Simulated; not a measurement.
# How long does r²SCAN take for C5H8AlN?

C5H8AlN (SMILES C=C[CH2][AlH][CH2]C#N) has 15 atoms, and is taken here as neutral and with spin multiplicity 1. A run at the r²SCAN-D4/def2-SVP level (142 basis functions) took 6.9 s, on 2 threads of an AMD EPYC (Zen 3). Every run below took under ten seconds.

Neighbour distances include: Al–C 2.00 to 2.02 Å, C–N 1.15 Å, C–C 1.33 to 1.50 Å, Al–H 1.54 Å. Single points, computed with an electronic-structure code. Each run used 2 threads of an AMD EPYC (Zen 3).

| Method | Basis | Energy (hartree) | HOMO–LUMO gap (eV) | Wall time | Notes |
| --- | --- | --- | --- | --- | --- |
| r²SCAN-D4 | def2-SVP (142 functions) | −492.04025 | 3.84 | 6.9 s | no search from other starts |
| HF | STO-3G (47 functions) | −484.40058 | – | 0.72 s |  |

No cost ratio is given, since the runs differ in settings.

The r²SCAN-D4/def2-SVP run was launched with `dft run input.yaml --threads 2 --pin off --max-ram 5220MiB --events-out events.jsonl --progress --plain --runs-dir runs`.

Each time is the wall time of a single run on a host shared with other jobs, which makes it rough. The times of the program are those of a development build of December 2026. Unless noted, its times include a search for a lower state from other starts. Results belong to these settings; their convergence is not shown here.
